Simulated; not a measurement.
# Timings for As2Se3: PBE and r²SCAN

The system is a crystal of composition As2Se3. A run at the r²SCAN level (10 atoms, 4×4×4 k mesh) finished in 4.2 min, on 4 threads of an Arm Neoverse V1. Every run below took under five minutes.

Cell: 10 atoms, space group I2_13, edges of 8.813 Å, angles of 109.5°, 52.69 Å³ per atom. Single points with forces and stress, run with an electronic-structure code. Settings: a 4×4×4 k mesh; no spin polarisation. Each run used 4 threads of an Arm Neoverse V1.

| Method | Basis | Gap (eV) | Pressure (GPa) | Largest force (eV/Å) | Wall time | Notes |
| --- | --- | --- | --- | --- | --- | --- |
| PBE | PAW, 420 eV | 1.89 | 0.0 | 0.009 | 10 s |  |
| r²SCAN | PAW, 500 eV | 2.18 | −0.8 | 0.302 | 4.2 min | also bands on a path, DOS, Bader charges, populations and fields on a grid |

No cost ratio is given, since the runs differ in settings.

The r²SCAN run was launched with `dft run input.yaml --threads 4 --pin off --max-ram 8192MiB --backend cpu --events-out ev --progress --plain --runs-dir out`.

Each time is the wall time of a single run on a shared host, where other jobs can slow it. The times of the program are those of a development build of December 2026. Gaps are read on the k mesh, which can miss the band edges. The results hold for the settings shown, and need not be converged.
